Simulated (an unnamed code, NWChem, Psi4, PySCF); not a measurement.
# C2H5NS: results and run times by method

C2H5NS has 9 atoms, and is taken here with a charge of +1 and with spin multiplicity 2. A run at the CCSD(T)/cc-pVDZ level (85 basis functions) finished in 83 s in the unnamed code, on 1 thread of an Arm Neoverse V1.

Neighbour distances include: C–S 1.78 Å, C–N 1.26 Å, C–C 1.49 Å, S–H 1.34 Å. Single points, run with the unnamed code. Settings: cc-pVDZ (85 functions); unrestricted. Hardware for each run: 1 thread of an Arm Neoverse V1.

| Method | Energy (hartree) | Correlation energy (hartree) | Wall time | Notes |
| --- | --- | --- | --- | --- |
| BLYP | −531.75358 | – | 21 s |  |
| PBE | −531.47177 | – | 21 s |  |
| r²SCAN | −531.70812 | – | 53 s |  |
| HF | −530.31002 | – | 8.1 s |  |
| B3LYP | −531.82729 | – | 37 s |  |
| HSE06 | −531.49879 | – | 36 s |  |
| PBE0 | −531.51311 | – | 31 s |  |
| PBE-QIDH | −531.35236 | – | 31 s | 8 frozen orbitals |
| MP2 | −530.83977 | −0.52975 | 7.2 s | 8 frozen orbitals |
| RPA@PBE | −531.17928 | −0.92592 | 32 s | 8 frozen orbitals |
| CCSD(T) | −530.91987 | −0.60985 | 83 s | 8 frozen orbitals |

No ratio to PBE is drawn for the higher levels, because of different settings or searches for a lower state. ⟨S²⟩ of the unrestricted determinant reaches 0.95, against 0.75 for a pure spin state. MP2 gives 87 % of the correlation energy of CCSD(T).

The geometry is the same as above. Single points, computed with Psi4 1.11. Settings: cc-pVDZ (85 functions); unrestricted.

| Method | Energy (hartree) | Correlation energy (hartree) | Hardware | Notes |
| --- | --- | --- | --- | --- |
| PBE | −531.47177 | – | 1 thread, AMD EPYC 7R43 (Zen 3) |  |
| HF | −530.31002 | – | 1 thread, Intel Xeon Platinum 8375C (Ice Lake) | also forces |
| PBE0 | −531.51311 | – | 1 thread, AMD EPYC 9R45 (Zen 5) | also forces |
| B2PLYP | −531.52408 | – | 1 thread, Intel Xeon Platinum 8488C (Sapphire Rapids) | 8 frozen orbitals; density fitting for correlation |
| MP2 | −530.83977 | −0.52975 | 1 thread, Intel Xeon Platinum 8375C (Ice Lake) | 8 frozen orbitals |
| MP3 | −530.88241 | −0.57238 | 1 thread, Intel Xeon Platinum 8488C (Sapphire Rapids) | 8 frozen orbitals |
| CCSD | −530.89864 | −0.58862 | 1 thread, Intel Xeon Platinum 8375C (Ice Lake) | 8 frozen orbitals |

⟨S²⟩ of the unrestricted determinant reaches 0.95, against 0.75 for a pure spin state. MP2 gives 90 % of the correlation energy of CCSD.

The geometry is the same as above. Single points, run with PySCF 2.14.0. Settings: cc-pVDZ (85 functions); unrestricted. Each run used 1 thread of an Arm Neoverse V1.

| Method | Energy (hartree) | Notes |
| --- | --- | --- |
| BLYP | −531.75358 |  |
| r²SCAN | −531.70812 |  |
| B3LYP | −531.82729 |  |
| B2PLYP | −531.52408 | 8 frozen orbitals |

The geometry is the same as above. Single points, computed with NWChem 7.3.0. Settings: cc-pVDZ (85 functions); unrestricted.

| Method | Energy (hartree) | Correlation energy (hartree) | Hardware | Notes |
| --- | --- | --- | --- | --- |
| M06-L | −531.79555 | – | 1 thread, Intel Xeon 6975P-C (Granite Rapids) |  |
| HF | −530.31002 | – | 1 thread, Intel Xeon 6975P-C (Granite Rapids) |  |
| B3LYP | −531.82729 | – | 1 thread, Intel Xeon 6975P-C (Granite Rapids) |  |
| B2PLYP | −531.52408 | – | 1 thread, Intel Xeon Platinum 8488C (Sapphire Rapids) | 8 frozen orbitals |
| MP2 | −530.83977 | −0.52975 | 1 thread, Intel Xeon 6975P-C (Granite Rapids) | 8 frozen orbitals |
| CCSD | −530.89864 | −0.58862 | 1 thread, AMD EPYC 9R14 (Zen 4) | 8 frozen orbitals |

⟨S²⟩ of the unrestricted determinant reaches 0.95, against 0.75 for a pure spin state. MP2 gives 90 % of the correlation energy of CCSD.

The CCSD(T) run was launched with `dft run run.yaml --threads 1 --pin off --max-ram 3480MiB --events-out events.jsonl --progress --plain --runs-dir runs`.

Each time is the wall time of a single run on a host shared with other jobs, which makes it rough. The unnamed code was a development build of December 2026, and later builds may differ in speed. Unless noted, its times include a search for a lower state from other starts. Results belong to these settings; their convergence is not shown here.
